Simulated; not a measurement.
# How long does CCSD(T) take for Sb2Te?

Sb2Te has 3 atoms, and is taken here as neutral and with spin multiplicity 1. A run at the CCSD(T)/def2-TZVPP level (150 basis functions) needed 40 s, on 4 threads of an Arm Neoverse V1, building on an earlier run.

Neighbour distances: Sb–Te 2.84 Å, Sb–Sb 2.62 Å. Single points, computed with an electronic-structure code. Settings: no search from other starts; core potential; started from an earlier run. Each one ran with 4 threads of an Arm Neoverse V1.

| Method | Basis | Energy (hartree) | Correlation energy (hartree) | HOMO–LUMO gap (eV) | Wall time | Notes |
| --- | --- | --- | --- | --- | --- | --- |
| BLYP-D4 | def2-TZVP (150 functions) | −748.47760 | – | 0.44 | 1.6 s |  |
| PBE-D4 | def2-TZVP (150 functions) | −748.60708 | – | 0.48 | 1.4 s |  |
| r²SCAN-D4 | def2-TZVP (150 functions) | −748.89886 | – | 0.61 | 3.3 s |  |
| HF | def2-TZVP (150 functions) | −745.57919 | – | 6.00 | 2.0 s |  |
| CAM-B3LYP-D4 | def2-TZVP (150 functions) | −748.56657 | – | 3.80 | 2.6 s |  |
| PBE0-D4 | def2-TZVP (150 functions) | −748.63475 | – | 1.89 | 2.4 s |  |
| r²SCANh-D4 | def2-TZVP (150 functions) | −748.86092 | – | 1.15 | 3.6 s |  |
| MP2 | def2-TZVP (150 functions) | −746.72754 | −1.14833 | – | 2.8 s | 12 frozen orbitals |
| RPA@PBE | def2-TZVP (150 functions) | −747.00808 | −1.46959 | – | 7.5 s | 12 frozen orbitals |
| CCSD(T) | def2-TZVPP (150 functions) | −746.70673 | −1.12753 | – | 40 s | 12 frozen orbitals |

No ratio to PBE-D4/def2-TZVP is drawn for the higher levels, because of different settings or a start from an earlier run.

The CCSD(T)/def2-TZVPP run was launched with `dft run in.yaml --threads 4 --pin off --events-out ev --progress --plain --max-ram 3916MiB`.

Times are wall-clock times, each measured once on a shared host, where other jobs can slow it. The program was a development build of December 2026, and later builds may differ in speed. Results belong to these settings; their convergence is not shown here.
